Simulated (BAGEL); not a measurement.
# The cost of calculations on CH4AlClS

CH4AlClS (SMILES C[S][AlH][Cl]) has 8 atoms, and is taken here as neutral and with spin multiplicity 1. A run at the B3LYP/6-31G* level (76 basis functions) took 8.4 s in BAGEL, on 1 thread of an Arm Neoverse V1. Every run below took under ten seconds.

Neighbour distances include: Al–Cl 2.09 Å, Al–S 2.16 Å, C–S 1.82 Å, Al–H 1.57 Å. Single points, run with BAGEL 1.2.2. Settings: 6-31G* (76 functions); density fitting with qzvpp-jkfit. Each one ran with 1 thread of an Arm Neoverse V1.
- HF: 1.8 s; energy −1139.20202 hartree, HOMO–LUMO gap 11.64 eV, dipole 3.04 D
- B3LYP: 8.4 s; energy −1141.43227 hartree, HOMO–LUMO gap 5.84 eV, dipole 2.82 D
- PBE0: 8.1 s; energy −1140.92569 hartree, HOMO–LUMO gap 6.26 eV, dipole 2.90 D

No ratio to HF is drawn for B3LYP or PBE0, because of a very short run.

The B3LYP run was launched with `BAGEL_NUM_THREADS=1 BAGEL dft.json > dft.out`.

Each time is the wall time of a single run on a shared host, where other jobs can slow it. Results belong to these settings; their convergence is not shown here.
